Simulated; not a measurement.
# What HF and r²SCAN cost for BSnSiH2O

BSnSiH2O (SMILES [BH][O].[SiH][Sn]) has 6 atoms, and is taken here as neutral and with spin multiplicity 2. A run at the r²SCAN-D4/def2-SVP level (82 basis functions) finished in 7.5 s, on 1 thread of an Arm Neoverse V2.

Neighbour distances: Sn–Si 2.33 Å, B–O 1.19 Å, Si–H 1.47 Å, B–H 1.14 Å. No bond of normal length joins BHO and SnSiH, which come within 2.86 Å. Single points, computed with an electronic-structure code. Settings: unrestricted. Each one ran with 1 thread of an Arm Neoverse V2.
- r²SCAN-D4 (def2-SVP, 82 functions; no search from other starts; core potential): 7.5 s; energy −604.85466 hartree
- HF (STO-3G, 48 functions): 7.5 s; energy −6348.16355 hartree

No cost ratio is given, since the runs differ in settings. ⟨S²⟩ of the unrestricted determinant reaches 1.46, against 0.75 for a pure spin state.

The r²SCAN-D4/def2-SVP run was launched with `dft run input.yaml --threads 1 --pin off --max-ram 2610MiB --events-out events.jsonl --progress --plain --runs-dir runs`.

Each time is the wall time of a single run on a host shared with other jobs, which makes it rough. The program was a development build of December 2026, and later builds may differ in speed. Unless noted, its times include a search for a lower state from other starts. Results belong to these settings; their convergence is not shown here.
